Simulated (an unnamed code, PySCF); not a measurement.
# Timings for C5H7ClO2: r²SCAN and more

C5H7ClO2 (SMILES C=C(CCl)C(=O)OC) has 15 atoms, and is taken here as neutral and with spin multiplicity 1.

Neighbour distances: C–Cl 1.78 Å, C–O 1.20 to 1.42 Å, C–C 1.33 to 1.50 Å, C–H 1.08 to 1.09 Å. Single points, run with the unnamed code. Each run used 4 threads of an Arm Neoverse V1.

| Method | Basis | Energy (hartree) | Wall time | Notes |
| --- | --- | --- | --- | --- |
| r²SCAN-D4 | def2-SVP (151 functions) | −804.76201 | 2.4 s | no search from other starts |
| HF | STO-3G (51 functions) | −793.32260 | 0.24 s |  |

No ratio is drawn from the two times, since the runs differ in settings.

Another geometry was used too. Neighbour distances: C–Cl 1.79 Å, C–O 1.21 to 1.42 Å, C–C 1.33 to 1.49 Å, C–H 1.08 to 1.09 Å. TDDFT calculation with polarisability, run with PySCF 2.14.0 (with in-house routines). Settings: def2-SVPD (229 functions); density fitting; PBE0 (6 singlets and 2 triplets). Result: lowest singlet excitation 4.89 eV, HOMO–LUMO gap 6.51 eV.

The r²SCAN-D4/def2-SVP run was launched with `dft run input.yaml --threads 4 --pin off --max-ram 7830MiB --events-out events.jsonl --progress --plain --runs-dir runs`.

Each time is the wall time of a single run on a host shared with other jobs, which makes it rough. The times of the unnamed code are those of a development build of December 2026. Unless noted, its times include a search for a lower state from other starts. Results belong to these settings; their convergence is not shown here.
